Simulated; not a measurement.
# What r²SCAN and CCSD(T) cost for SiN3H3

SiN3H3 (SMILES [N-]=[N+]=[Si][NH3+]) has 7 atoms, and is taken here with a charge of +1 and with spin multiplicity 2. A run at the CCSD(T)/def2-SVP level (75 basis functions) finished in 27 s, on 1 thread of an AMD EPYC (Zen 3). Every run below took under a minute.

Neighbour distances: Si–N 1.93 to 2.02 Å, N–N 1.11 Å, N–H 1.03 Å. Single points, computed with an electronic-structure code. Settings: unrestricted. Hardware for each run: 1 thread of an AMD EPYC (Zen 3).

| Method | Basis | Energy (hartree) | Correlation energy (hartree) | Wall time | Notes |
| --- | --- | --- | --- | --- | --- |
| PBE0 | def2-TZVPD (181 functions) | −455.03490 | – | 26 s | also forces |
| MP2 | def2-TZVPP (177 functions) | −454.52756 | −0.66799 | 29 s | 8 frozen orbitals |
| CCSD(T) | def2-SVP (75 functions) | −454.16508 | −0.60752 | 27 s | 8 frozen orbitals |

No ratio to PBE0/def2-TZVPD is drawn for MP2/def2-TZVPP or CCSD(T)/def2-SVP, since the runs differ in settings.

Another geometry was used too. Neighbour distances: Si–N 1.73 to 2.01 Å, N–N 1.13 Å, N–H 1.02 Å. Single point, computed with an electronic-structure code. Settings: def2-SVP (75 functions); unrestricted; no search from other starts. r²SCAN-D4 took 8.4 s on 1 thread of an AMD EPYC (Zen 3). Result: energy −454.92829 hartree.

The CCSD(T)/def2-SVP run was launched with `dft run input.yaml --threads 1 --pin off --max-ram 2610MiB --events-out events.jsonl --progress --plain --runs-dir runs`.

Each time is the wall time of a single run on a host shared with other jobs, which makes it rough. The times of the program are those of a development build of December 2026. Unless noted, its times include a search for a lower state from other starts. Results belong to these settings; their convergence is not shown here.
